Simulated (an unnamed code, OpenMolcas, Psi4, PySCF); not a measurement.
# Timings for CH6GeO: PBE, CCSD(T) and more

CH6GeO (SMILES C[O][GeH3]) has 9 atoms, and is taken here as neutral and with spin multiplicity 1. A run at the CCSD(T)/cc-pVDZ level (85 basis functions) finished in 17 s in the unnamed code, on 1 thread of an Arm Neoverse V2.

Neighbour distances: Ge–O 1.78 Å, C–O 1.41 Å, Ge–H 1.53 to 1.54 Å, C–H 1.09 to 1.10 Å. Single points, computed with the unnamed code. Settings: cc-pVDZ (85 functions). Each one ran with 1 thread of an Arm Neoverse V2.

| Method | Energy (hartree) | Correlation energy (hartree) | HOMO–LUMO gap (eV) | Wall time | Notes |
| --- | --- | --- | --- | --- | --- |
| BLYP | −2193.90108 | – | 5.67 | 6.0 s |  |
| PBE | −2193.43487 | – | 5.66 | 6.0 s |  |
| r²SCAN | −2193.82337 | – | 6.39 | 11 s |  |
| HF | −2191.55498 | – | 15.38 | 2.7 s |  |
| B3LYP | −2193.94964 | – | 7.65 | 7.5 s |  |
| HSE06 | −2193.49921 | – | 7.37 | 7.8 s |  |
| ωB97M-V | −2193.72109 | – | 12.38 | 58 s |  |
| PBE-QIDH | −2193.08392 | – | – | 9.9 s | 11 frozen orbitals |
| MP2 | −2192.00932 | −0.45434 | – | 3.3 s | 11 frozen orbitals |
| RPA@PBE | −2192.28599 | −0.77251 | – | 10 s | 11 frozen orbitals |
| CCSD(T) | −2192.06333 | −0.50835 | – | 17 s | 11 frozen orbitals |

At the same numerical settings on the same kind of machine, PBE-QIDH took about 1.6 times as long as PBE, MP2 about 0.55 times and RPA@PBE about 1.7 times. A ratio under one can come from fewer iterations or a quieter host. No ratio to PBE is drawn for CCSD(T), since the runs differ in settings. MP2 gives 89 % of the correlation energy of CCSD(T).

The geometry is the same as above. Single points, computed with PySCF 2.14.0. Settings: cc-pVDZ (85 functions). Hardware for each run: 1 thread of an Arm Neoverse V1.

| Method | Energy (hartree) | Correlation energy (hartree) | HOMO–LUMO gap (eV) | Dipole (D) | Notes |
| --- | --- | --- | --- | --- | --- |
| PBE | −2193.43487 | – | 5.66 | 1.02 |  |
| r²SCAN | −2193.82337 | – | 6.39 | 1.11 |  |
| B3LYP | −2193.94964 | – | 7.65 | 1.13 |  |
| B2PLYP | −2193.36884 | – | – | – | 11 frozen orbitals |
| CCSD(T) | −2192.06333 | −0.50835 | – | – | 11 frozen orbitals |

The geometry is the same as above. Single points, computed with OpenMolcas 26.06. Settings: cc-pVDZ (85 functions). Hardware for each run: 1 thread of an Intel Xeon 6975P-C (Granite Rapids).

| Method | Energy (hartree) | Correlation energy (hartree) | HOMO–LUMO gap (eV) | Dipole (D) | Notes |
| --- | --- | --- | --- | --- | --- |
| PBE | −2193.43487 | – | 5.66 | 1.02 | also forces |
| r²SCAN | −2193.82326 | – | 6.39 | 1.11 | also forces |
| HF | −2191.55498 | – | 15.38 | 1.41 | also forces |
| PBE0 | −2193.50494 | – | 8.16 | 1.16 | also forces |
| B2PLYP | −2193.36884 | – | – | – | 11 frozen orbitals |
| MP2 | −2192.00932 | −0.45434 | – | – | 11 frozen orbitals |
| CCSD(T) | −2192.06333 | −0.50835 | – | – | 11 frozen orbitals |

MP2 gives 89 % of the correlation energy of CCSD(T).

The geometry is the same as above. Single points, run with Psi4 1.11. Each one ran with 1 thread of an Intel Xeon Platinum 8259CL (Cascade Lake).

| Method | Basis | Energy (hartree) | Correlation energy (hartree) | HOMO–LUMO gap (eV) | Dipole (D) | Notes |
| --- | --- | --- | --- | --- | --- | --- |
| M06-L | cc-pVDZ (85 functions) | −2193.82905 | – | 6.62 | 1.11 |  |
| HSE06 | cc-pVDZ (85 functions) | −2193.50849 | – | 7.35 | 1.16 | also forces |
| MP2 | def2-TZVP (146 functions) | −2192.29845 | −0.66276 | – | – | 11 frozen orbitals; density fitting; density fitting for correlation |

No ratio to M06-L/cc-pVDZ is drawn for HSE06/cc-pVDZ or MP2/def2-TZVP, since the runs differ in settings.

The CCSD(T)/cc-pVDZ (unnamed code) run was launched with `dft run molecule.yaml --threads 1 --pin off --max-ram 3480MiB --events-out events.jsonl --progress --plain --runs-dir runs`.

Each time is the wall time of a single run on a shared host, where other jobs can slow it. The times of the unnamed code are those of a development build of December 2026. Unless noted, its times include a search for a lower state from other starts. Results belong to these settings; their convergence is not shown here.
